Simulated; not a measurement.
# How long does r²SCAN take for C4H4F?

C4H4F (SMILES [CH+]=C1CC1F) has 9 atoms, and is taken here with a charge of +1 and with spin multiplicity 1. A run at the r²SCAN-D4/def2-SVP level (90 basis functions) needed 1.6 s, on 1 thread of an Intel Xeon Platinum 8488C (Sapphire Rapids). Every run below took under ten seconds.

Neighbour distances: C–F 1.30 Å, C–C 1.22 to 1.66 Å, C–H 1.06 to 1.09 Å. Single points, computed with an electronic-structure code. Each run used 1 thread of an Intel Xeon Platinum 8488C (Sapphire Rapids).

| Method | Basis | Energy (hartree) | Wall time | Notes |
| --- | --- | --- | --- | --- |
| r²SCAN-D4 | def2-SVP (90 functions) | −253.91307 | 1.6 s | no search from other starts |
| HF | STO-3G (29 functions) | −249.60324 | 0.20 s |  |

No cost ratio is given, since the runs differ in settings.

The r²SCAN-D4/def2-SVP run was launched with `dft run input.yaml --threads 1 --pin off --max-ram 2610MiB --events-out events.jsonl --progress --plain --runs-dir runs`.

Times are wall-clock times, each measured once on a shared host, where other jobs can slow it. The program was a development build of December 2026, and later builds may differ in speed. Unless noted, its times include a search for a lower state from other starts. The results hold for the settings shown, and need not be converged.
